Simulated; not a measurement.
# Timings for CoC4N6H8S4: PBE and r²SCAN

The system is a periodic cell of composition CoC4N6H8S4. A run at the r²SCAN level (23 atoms, 8×4×3 k mesh) took 8.1 min, on 2 threads of an Arm Neoverse V2.

Cell: 23 atoms, space group P-1, edges of 3.855, 7.585 and 10.094 Å, angles of 92.4°, 98.2° and 104.2°, 12.28 Å³ per atom. Single points with forces, stress, populations and field gradients, computed with an electronic-structure code. Settings: an 8×4×3 k mesh; spin-polarised. Each run used 2 threads of an Arm Neoverse V2.
- PBE+U (plane waves to 420 eV with PAW; U = 3.4 eV on Co; also fields on a grid): 4.0 min; gap 1.94 eV, pressure 1.6 GPa, largest force 0.602 eV/Å, net moment 3.00 μB
- r²SCAN (plane waves to 500 eV with PAW): 8.1 min; gap 1.31 eV, pressure −1.5 GPa, net moment 3.00 μB

No cost ratio is given, since the runs differ in settings. The forces show that the atoms are well away from equilibrium.

The r²SCAN run was launched with `dft run input.yaml --threads 2 --pin off --max-ram 5120MiB --backend cpu --events-out ev --progress --plain --runs-dir out`.

Each time is the wall time of a single run on a shared host, where other jobs can slow it. The times of the program are those of a development build of December 2026. With spin, its times can include a search for a lower state. Gaps are read on the k mesh, which can miss the band edges. The results hold for the settings shown, and need not be converged.
